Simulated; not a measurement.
# How long does CCSDT(Q) take for CHBGa?

CHBGa has 4 atoms, and is taken here with a charge of +1 and with spin multiplicity 3, which need not be its ground state. A run at the CCSDT(Q)/cc-pVDZ level (60 basis functions) finished in 2.8 min, on 1 thread of an Intel Xeon at 2.5 GHz.

Neighbour distances: Ga–C 1.92 Å, Ga–B 2.29 Å, B–C 1.41 Å, C–H 1.08 Å. Single points, run with an electronic-structure code. Settings: cc-pVDZ (60 functions). Each run used 1 thread of an Intel Xeon at 2.5 GHz.

| Method | Energy (hartree) | Correlation energy (hartree) | Wall time | Notes |
| --- | --- | --- | --- | --- |
| LDA | −1984.23379 | – | 6.5 s | unrestricted |
| PBE | −1987.53752 | – | 9.0 s | unrestricted |
| B97M-V | −1987.55897 | – | 39 s | unrestricted |
| r²SCAN | −1987.86895 | – | 19 s | unrestricted; also forces |
| HF | −1985.94784 | – | 33 s | unrestricted |
| B3LYP | −1987.97079 | – | 7.5 s | unrestricted |
| PBE0 | −1987.58369 | – | 8.5 s | unrestricted; also forces |
| ωB97M-V | −1987.78793 | – | 24 s | unrestricted; also forces |
| B2PLYP | −1987.43477 | – | 26 s | 16 frozen orbitals; unrestricted |
| MP2 | −1986.15241 | −0.20457 | 17 s | 16 frozen orbitals; unrestricted |
| RPA@PBE | −1986.28926 | −0.37637 | 15 s | 16 frozen orbitals; unrestricted |
| SC-NEVPT2(10,10) | −1986.14833 | – | 66 s | frozen core; restricted open-shell |
| CCSD(T) | −1986.18745 | −0.23961 | 91 s | 16 frozen orbitals; unrestricted; also forces |
| CCSDT(Q) | −1986.18985 | −0.24201 | 2.8 min | 16 frozen orbitals; unrestricted |

No ratio to PBE is drawn for the higher levels, because of different settings or searches for a lower state. CCSDT(Q) lies 2.40 millihartree below CCSD(T). A busy host probably lengthened the run of HF.

The CCSDT(Q) run was launched with `dft run in.yaml --threads 1 --pin off --events-out ev --progress --plain --max-ram 2393MiB`.

Times are wall-clock times, each measured once on a shared host, where other jobs can slow it. The program was a development build of December 2026, and later builds may differ in speed. Unless noted, its times include a search for a lower state from other starts. Results belong to these settings; their convergence is not shown here.
